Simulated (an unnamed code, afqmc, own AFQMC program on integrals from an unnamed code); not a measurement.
# WSi: results and run times by method

WSi has 2 atoms, and is taken here as neutral and with spin multiplicity 3, which need not be its ground state. A run at the CCSDT(Q)/def2-TZVPP level (98 basis functions) took 2.6 min in the unnamed code, on one NVIDIA H100 GPU and 2 threads of an AMD EPYC 7R13 (Zen 3).

Neighbour distances: W–Si 2.16 Å. Single points, run with the unnamed code. Settings: core potential.

| Method | Basis | Energy (hartree) | Correlation energy (hartree) | Dipole (D) | Wall time | Hardware | Notes |
| --- | --- | --- | --- | --- | --- | --- | --- |
| PBE | def2-TZVPP (98 functions) | −356.30346 | – | – | 40 s | 1 × NVIDIA H100 + 2 threads, AMD EPYC 7R13 (Zen 3) | unrestricted |
| B97M-V | def2-TZVPP (98 functions) | −356.32337 | – | – | 28 s | 1 × NVIDIA H100 + 2 threads, AMD EPYC 7R13 (Zen 3) | unrestricted |
| r²SCAN | def2-TZVPP (98 functions) | −356.41292 | – | 2.52 | 50 s | 1 × NVIDIA H100 + 2 threads, AMD EPYC 7R13 (Zen 3) | unrestricted; also forces |
| HF | def2-TZVPP (98 functions) | −355.19699 | – | – | 21 s | 1 thread, AMD EPYC 7R13 (Zen 3) | unrestricted |
| B3LYP | def2-TZVPP (98 functions) | −356.44774 | – | – | 21 s | 1 × NVIDIA H100 + 2 threads, AMD EPYC 7R13 (Zen 3) | unrestricted |
| PBE0 | def2-QZVPP (151 functions) | −356.28065 | – | – | 2.8 s | 1 × NVIDIA H100 + 2 threads, AMD EPYC 7R13 (Zen 3) | unrestricted |
| ωB97M-V | def2-QZVPP (151 functions) | −356.29121 | – | – | 5.5 s | 1 × NVIDIA H100 + 2 threads, AMD EPYC 7R13 (Zen 3) | unrestricted |
| B2PLYP | def2-TZVPP (98 functions) | −356.08858 | – | – | 22 s | 1 × NVIDIA H100 + 2 threads, AMD EPYC 7R13 (Zen 3) | 9 frozen orbitals; unrestricted |
| RPA@PBE | def2-TZVPP (98 functions) | −355.59830 | −0.47196 | – | 40 s | 1 × NVIDIA H100 + 2 threads, AMD EPYC 7R13 (Zen 3) | 9 frozen orbitals; unrestricted |
| CCSD(T) | def2-TZVPP (98 functions) | −355.46233 | −0.32197 | – | 77 s | 1 × NVIDIA H100 + 2 threads, AMD EPYC 7R13 (Zen 3) | 9 frozen orbitals; restricted open-shell; also forces |
| CCSDT(Q) | def2-TZVPP (98 functions) | −355.46626 | −0.32590 | – | 2.6 min | 1 × NVIDIA H100 + 2 threads, AMD EPYC 7R13 (Zen 3) | 9 frozen orbitals; restricted open-shell |

No ratio to PBE/def2-TZVPP is drawn for the higher levels, because of different settings or searches for a lower state. ⟨S²⟩ of the unrestricted determinant reaches 4.40, against 2.00 for a pure spin state. CCSDT(Q)/def2-TZVPP lies 3.93 millihartree below CCSD(T)/def2-TZVPP. The T1 diagnostic reaches 0.047, so coupled cluster is less dependable here than usual. A busy host probably lengthened several of these runs.

The geometry is the same as above. Single point, run with afqmc (an in-house AFQMC program). Settings: def2-SVP (50 functions); restricted open-shell; 10 correlated electrons; integrals made beforehand. AFQMC/CISD (phaseless, with the CISD trial state; statistical error 0.27 millihartree) result: energy −355.29754 hartree.

The CCSDT(Q)/def2-TZVPP run was launched with `dft run in.yaml --threads 2 --pin off --events-out ev --progress --plain --max-ram 24576MiB --backend cuda --devices 0, --max-vram 18GiB`.

Each time is the wall time of a single run on a host shared with other jobs, which makes it rough. Other jobs may have used the GPU too. The times of the unnamed code are those of a development build of December 2026. Unless noted, its times include a search for a lower state from other starts. Results belong to these settings; their convergence is not shown here.
